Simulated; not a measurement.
# BSiN2H7O: results and run times by method

BSiN2H7O (SMILES N[SiH2]B(N)O) has 12 atoms, and is taken here as neutral and with spin multiplicity 1. A run at the CCSD(T)/def2-TZVPP level (264 basis functions) needed 54 s, on 4 threads of an AMD EPYC 9R45 (Zen 5). Every run below took under a minute.

Neighbour distances include: Si–N 1.74 Å, B–Si 2.03 Å, B–O 1.38 Å, B–N 1.40 Å. Single points, computed with an electronic-structure code. Each run used 4 threads of an AMD EPYC 9R45 (Zen 5).

| Method | Basis | Energy (hartree) | Correlation energy (hartree) | HOMO–LUMO gap (eV) | Dipole (D) | Wall time | Notes |
| --- | --- | --- | --- | --- | --- | --- | --- |
| BLYP-D4 | def2-TZVPP (264 functions) | −503.45218 | – | 4.94 | – | 0.90 s |  |
| revPBE-D4 | def2-TZVPP (264 functions) | −503.39755 | – | 4.97 | – | 0.90 s |  |
| B97M-V | def2-TZVPP (264 functions) | −503.39912 | – | 5.46 | – | 3.2 s |  |
| r²SCAN-D4 | def2-TZVPP (264 functions) | −503.36361 | – | 5.52 | 1.40 | 1.7 s | also forces |
| CAM-B3LYP-D4 | def2-TZVPP (264 functions) | −503.43178 | – | 9.51 | – | 1.4 s |  |
| HSE06-D4 | def2-TZVPP (264 functions) | −503.12587 | – | 6.36 | – | 1.4 s |  |
| PBE0-D4 | def2-TZVPP (264 functions) | −503.14408 | – | 7.13 | – | 1.2 s |  |
| B2PLYP | def2-TZVPP (264 functions) | −503.22239 | – | – | – | 2.2 s | 9 frozen orbitals |
| MP2 | def2-QZVPP (508 functions) | −502.65996 | −0.95930 | – | – | 9.5 s | 9 frozen orbitals |
| RPA@PBE | def2-TZVPP (264 functions) | −503.08251 | −1.45920 | – | – | 2.6 s | 9 frozen orbitals |
| CCSD(T) | def2-TZVPP (264 functions) | −502.64880 | −0.96768 | – | – | 54 s | 9 frozen orbitals |

With matching settings and hardware, B2PLYP/def2-TZVPP took about 0.69 times as long as B97M-V/def2-TZVPP, RPA@PBE/def2-TZVPP about 0.81 times and CCSD(T)/def2-TZVPP about 17 times. A ratio under one can come from fewer iterations or a quieter host. No ratio to B97M-V/def2-TZVPP is drawn for MP2/def2-QZVPP, since the runs differ in settings.

The CCSD(T)/def2-TZVPP run was launched with `dft run in.yaml --threads 4 --pin off --events-out ev --progress --plain --max-ram 10444MiB`.

Each time is the wall time of a single run on a host shared with other jobs, which makes it rough. The times of the program are those of a development build of December 2026. Unless noted, its times include a search for a lower state from other starts. The results hold for the settings shown, and need not be converged.
